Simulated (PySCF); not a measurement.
# C5H18N4Si4 at 2 levels of theory: results, times and hardware

C5H18N4Si4 (SMILES [SiH3]N[SiH2]N[SiH2]N[SiH3].c1ccncc1) has 31 atoms, and is taken here as neutral and with spin multiplicity 1. An NMR calculation at the PBE0/pcSseg-1 level (339 basis functions) needed 2.7 min in PySCF, on 1 thread of an Intel Xeon 6975P-C (Granite Rapids).

Neighbour distances include: Si–N 1.72 to 1.74 Å, C–N 1.32 Å, C–C 1.39 Å, Si–H 1.46 to 1.47 Å. No bond of normal length joins Si4N3H13 and C5H5N, which come within 2.51 Å. NMR calculations, run with PySCF 2.14.0 (with in-house routines). Settings: density fitting. Each one ran with 1 thread of an Intel Xeon 6975P-C (Granite Rapids).
- PBE0 (pcSseg-1, 339 functions; also field gradients): 2.7 min; mean C shielding 43.1 ppm, mean H shielding 26.87 ppm, HOMO–LUMO gap 5.98 eV
- ωB97X-D (6-31G*, 234 functions; continuum solvent, cyclohexane): 2.4 min; mean C shielding 64.4 ppm, mean H shielding 27.65 ppm, HOMO–LUMO gap 9.88 eV

No ratio is drawn from the two times, since the runs differ in settings.

Times are wall-clock times, each measured once on a host shared with other jobs, which makes it rough. Results belong to these settings; their convergence is not shown here.
